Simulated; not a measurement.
# Timings for GeSiHSF: r²SCAN and PBE0

GeSiHSF has 5 atoms, and is taken here as neutral and with spin multiplicity 3, which need not be its ground state. A run at the PBE0/def2-TZVPD level (192 basis functions) needed 37 s, on 2 threads of an Arm Neoverse V2. Every run below took under a minute.

Neighbour distances include: Ge–S 2.17 Å, Ge–Si 2.88 Å, Si–S 2.32 Å, Si–F 1.65 Å. Single point, run with an electronic-structure code. Settings: def2-TZVPD (192 functions); unrestricted. PBE0 took 37 s on 2 threads of an Arm Neoverse V2. Result: energy −2864.57140 hartree.

Another geometry was used too. Neighbour distances include: Ge–S 2.16 Å, Ge–Si 2.84 Å, Si–S 2.30 Å, Si–F 1.65 Å. Single point, run with an electronic-structure code. Settings: def2-SVP (87 functions); unrestricted; no search from other starts. r²SCAN-D4 took 3.6 s on 2 threads of an Arm Neoverse V2. Result: energy −2864.46009 hartree.

The PBE0/def2-TZVPD run was launched with `dft run input.yaml --threads 2 --pin off --max-ram 4350MiB --events-out events.jsonl --progress --plain --runs-dir runs`.

Each time is the wall time of a single run on a shared host, where other jobs can slow it. The times of the program are those of a development build of December 2026. Unless noted, its times include a search for a lower state from other starts. Results belong to these settings; their convergence is not shown here.
